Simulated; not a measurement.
# The cost of calculations on C2H3LiSi

C2H3LiSi has 7 atoms, and is taken here as neutral and with spin multiplicity 1. A run at the CCSD(T)/def2-TZVPP level (165 basis functions) needed 20 s, on 2 threads of an Arm Neoverse V2. Every run below took under a minute.

Neighbour distances: Si–C 1.67 to 1.78 Å, Li–Si 2.30 Å, Li–C 2.05 to 2.25 Å, C–H 1.08 to 1.09 Å. Single points, computed with an electronic-structure code. Settings: def2-TZVPP (165 functions). Each one ran with 2 threads of an Arm Neoverse V2.
- PBE-D4: 1.4 s; energy −374.69213 hartree
- r²SCAN-D4: 3.1 s; energy −374.88188 hartree
- B3LYP-D4: 1.9 s; energy −374.99750 hartree
- PBE0-D4: 1.8 s; energy −374.71999 hartree, HOMO–LUMO gap 3.64 eV
- ωB97M-V: 6.5 s; energy −374.88839 hartree
- CCSD(T) (7 frozen orbitals): 20 s; energy −374.32093 hartree, correlation energy −0.55951 hartree

With matching settings and hardware, r²SCAN-D4 took about 2.2 times as long as PBE-D4, ωB97M-V about 4.7 times and CCSD(T) about 14 times.

The CCSD(T) run was launched with `dft run in.yaml --threads 2 --pin off --events-out ev --progress --plain --max-ram 4352MiB`.

Each time is the wall time of a single run on a shared host, where other jobs can slow it. The program was a development build of December 2026, and later builds may differ in speed. Unless noted, its times include a search for a lower state from other starts. Results belong to these settings; their convergence is not shown here.
